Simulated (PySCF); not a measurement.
# The cost of calculations on C3H3N2

C3H3N2 (SMILES [c]1ncc[nH]1) has 8 atoms, and is taken here as neutral and with spin multiplicity 2. A run at the HSE06/def2-TZVP level (173 basis functions) needed 18 s in PySCF, on 1 thread of an Arm Neoverse V2. Every run below took under a minute.

Neighbour distances: C–N 1.27 to 1.38 Å, C–C 1.37 Å, N–H 1.01 Å, C–H 1.09 Å. Single points, run with PySCF 2.14.0 (with in-house routines). Settings: def2-TZVP (173 functions); unrestricted; density fitting. Each run used 1 thread of an Arm Neoverse V2.

| Method | Energy (hartree) | Dipole (D) | Wall time |
| --- | --- | --- | --- |
| BLYP-D3(BJ) | −225.55550 | 3.52 | 14 s |
| BP86-D3(BJ) | −225.62471 | 3.55 | 14 s |
| r²SCAN-D3(BJ) | −225.49037 | 3.66 | 35 s |
| HF | −224.24426 | 3.75 | 4.3 s |
| HSE06 | −225.37021 | 3.67 | 18 s |
| LC-ωPBE | −225.45263 | 3.76 | 19 s |
| PBE0-D3(BJ) | −225.35566 | 3.66 | 12 s |

With matching settings and hardware, PBE0-D3(BJ) took about 0.88 times as long as BLYP-D3(BJ). A ratio under one can come from fewer iterations or a quieter host. No ratio to BLYP-D3(BJ) is drawn for r²SCAN-D3(BJ), since the runs differ in settings.

Times are wall-clock times, each measured once on a shared host, where other jobs can slow it. The results hold for the settings shown, and need not be converged.
